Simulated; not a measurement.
# Timings for C5H8Cl2O: r²SCAN, CCSD(T) and more

C5H8Cl2O (SMILES CC(C=O)CC(Cl)Cl) has 16 atoms, and is taken here as neutral and with spin multiplicity 1. A run at the CCSD(T)/def2-SVP level (160 basis functions) took 41 s, on 4 threads of an Arm Neoverse V2. Every run below took under a minute.

Neighbour distances: C–Cl 1.80 to 1.81 Å, C–O 1.21 Å, C–C 1.52 to 1.54 Å, C–H 1.09 to 1.12 Å. Single points, run with an electronic-structure code. Hardware for each run: 4 threads of an Arm Neoverse V2.
- MP2 (def2-TZVPP, 382 functions; 16 frozen orbitals): 11 s; energy −1189.43324 hartree, correlation energy −1.45463 hartree
- CCSD(T) (def2-SVP, 160 functions; 16 frozen orbitals): 41 s; energy −1188.61691 hartree, correlation energy −1.25993 hartree

No ratio is drawn from the two times, since the runs differ in settings.

Another geometry was used too. Neighbour distances: C–Cl 1.78 Å, C–O 1.20 Å, C–C 1.51 to 1.53 Å, C–H 1.09 to 1.11 Å. Single point, run with an electronic-structure code. Settings: def2-SVP (160 functions); no search from other starts. r²SCAN-D4 took 2.2 s on 4 threads of an Arm Neoverse V2. Result: energy −1190.26451 hartree.

The CCSD(T)/def2-SVP run was launched with `dft run input.yaml --threads 4 --pin off --max-ram 7830MiB --events-out events.jsonl --progress --plain --runs-dir runs`.

Each time is the wall time of a single run on a shared host, where other jobs can slow it. The program was a development build of December 2026, and later builds may differ in speed. Unless noted, its times include a search for a lower state from other starts. The results hold for the settings shown, and need not be converged.
